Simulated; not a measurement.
# C15H19N at 3 levels of theory: results, times and hardware

C15H19N has 35 atoms, and is taken here with a charge of −1 and with spin multiplicity 2. A run at the PBE0-D4/def2-TZVP level (610 basis functions) needed 11 s, on one NVIDIA H100 GPU and 2 threads of an AMD EPYC 7R13 (Zen 3).

Neighbour distances: C–N 1.19 to 1.43 Å, C–C 1.53 to 1.55 Å, C–H 1.11 Å. Single points, run with an electronic-structure code. Settings: def2-TZVP (610 functions); unrestricted; no search from other starts; density fitting. Hardware for each run: one NVIDIA H100 GPU and 2 threads of an AMD EPYC 7R13 (Zen 3).

| Method | Energy (hartree) | Wall time | Notes |
| --- | --- | --- | --- |
| PBE-D4 | −637.16793 | 33 s | started from an earlier run |
| PBE0-D4 | −637.24318 | 11 s |  |
| r²SCANh-D4 | −637.57391 | 9.0 s | started from an earlier run |

No ratio to PBE-D4 is drawn for PBE0-D4 or r²SCANh-D4, because of different settings or a start from an earlier run. The highest filled level lies above zero in at least one run, where the extra charge is then held only by the finite basis.

The PBE0-D4 run was launched with `dft run in.yaml --threads 2 --pin off --events-out ev --progress --plain --max-ram 32768MiB --backend cuda --devices 0, --max-vram 18GiB`.

Each time is the wall time of a single run on a shared host, where other jobs can slow it. Other jobs may have used the GPU too. The program was a development build of December 2026, and later builds may differ in speed. The results hold for the settings shown, and need not be converged.
